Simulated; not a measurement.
# C2H2FS at 2 levels of theory: results, times and hardware

C2H2FS (SMILES FC=C=[SH+]) has 6 atoms, and is taken here with a charge of +1 and with spin multiplicity 1. A run at the r²SCAN-D4/def2-SVP level (70 basis functions) finished in 3.0 s, on 1 thread of an AMD EPYC (Zen 3). Every run below took under ten seconds.

Neighbour distances include: C–S 1.59 Å, C–F 1.30 Å, C–C 1.30 Å, S–H 1.37 Å. Single points, computed with an electronic-structure code. Each run used 1 thread of an AMD EPYC (Zen 3).
- r²SCAN-D4 (def2-SVP, 70 functions; no search from other starts): 3.0 s; energy −574.67584 hartree
- HF (STO-3G, 26 functions): 0.29 s; energy −566.86318 hartree

No ratio is drawn from the two times, since the runs differ in settings.

The r²SCAN-D4/def2-SVP run was launched with `dft run input.yaml --threads 1 --pin off --max-ram 2610MiB --events-out events.jsonl --progress --plain --runs-dir runs`.

Each time is the wall time of a single run on a shared host, where other jobs can slow it. The program was a development build of December 2026, and later builds may differ in speed. Unless noted, its times include a search for a lower state from other starts. The results hold for the settings shown, and need not be converged.
